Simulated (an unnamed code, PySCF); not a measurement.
# The cost of calculations on C2H6GeO

C2H6GeO (SMILES C[C](=O)[GeH3]) has 10 atoms, and is taken here as neutral and with spin multiplicity 1. A run at the CCSD(T)/def2-TZVPP level (225 basis functions) took 1.8 min in the unnamed code, on 4 threads of an Arm Neoverse V2.

Neighbour distances include: Ge–C 2.02 Å, C–O 1.20 Å, C–C 1.50 Å, Ge–H 1.53 to 1.54 Å. Single points, computed with the unnamed code. Each one ran with 4 threads of an Arm Neoverse V2.

| Method | Basis | Energy (hartree) | Correlation energy (hartree) | HOMO–LUMO gap (eV) | Dipole (D) | Wall time | Notes |
| --- | --- | --- | --- | --- | --- | --- | --- |
| BLYP-D4 | def2-TZVPP (225 functions) | −2232.10588 | – | 3.36 | – | 1.5 s |  |
| revPBE-D4 | def2-TZVPP (225 functions) | −2231.90348 | – | 3.33 | – | 1.6 s |  |
| B97M-V | def2-TZVPP (225 functions) | −2231.68151 | – | 4.00 | – | 8.0 s |  |
| r²SCAN-D4 | def2-TZVPP (225 functions) | −2231.99418 | – | 3.78 | 2.37 | 4.1 s | also forces |
| HSE06-D4 | def2-TZVPP (225 functions) | −2231.64277 | – | 5.05 | – | 2.5 s |  |
| PBE0-D4 | def2-TZVPP (225 functions) | −2231.65103 | – | 5.84 | – | 2.3 s |  |
| r²SCANh-D4 | def2-TZVPP (225 functions) | −2231.97706 | – | 4.72 | – | 4.1 s |  |
| PBE-QIDH | def2-TZVPP (225 functions) | −2231.29417 | – | – | – | 4.3 s | 12 frozen orbitals |
| MP2 | def2-QZVPP (440 functions) | −2230.67630 | −1.12860 | – | – | 18 s | 12 frozen orbitals |
| RPA@PBE | def2-TZVPP (225 functions) | −2230.76822 | −1.33468 | – | – | 4.0 s | 12 frozen orbitals |
| CCSD(T) | def2-TZVPP (225 functions) | −2230.38710 | −0.88872 | – | – | 1.8 min | 12 frozen orbitals |

At the same numerical settings on the same kind of machine, PBE-QIDH/def2-TZVPP took about 2.8 times as long as BLYP-D4/def2-TZVPP, RPA@PBE/def2-TZVPP about 2.6 times and CCSD(T)/def2-TZVPP about 74 times. No ratio to BLYP-D4/def2-TZVPP is drawn for r²SCAN-D4/def2-TZVPP or MP2/def2-QZVPP, since the runs differ in settings.

Another geometry was used too. Neighbour distances include: Ge–C 2.01 Å, C–O 1.20 Å, C–C 1.50 Å, Ge–H 1.49 to 1.50 Å. TDDFT calculations with polarisability, run with PySCF 2.14.0 (with in-house routines). Settings: def2-SVPD (149 functions); density fitting; continuum solvent, chloroform. Each run used 1 thread of an Arm Neoverse V1.

| Method | Lowest singlet excitation (eV) | HOMO–LUMO gap (eV) | Notes |
| --- | --- | --- | --- |
| KT2 | 3.74 | 3.57 | 6 singlets and 2 triplets |
| ωB97X-D | 3.77 | 9.61 | 6 singlets and 5 triplets |

The CCSD(T)/def2-TZVPP run was launched with `dft run in.yaml --threads 4 --pin off --events-out ev --progress --plain --max-ram 10444MiB`.

Times are wall-clock times, each measured once on a host shared with other jobs, which makes it rough. The times of the unnamed code are those of a development build of December 2026. Unless noted, its times include a search for a lower state from other starts. Results belong to these settings; their convergence is not shown here.
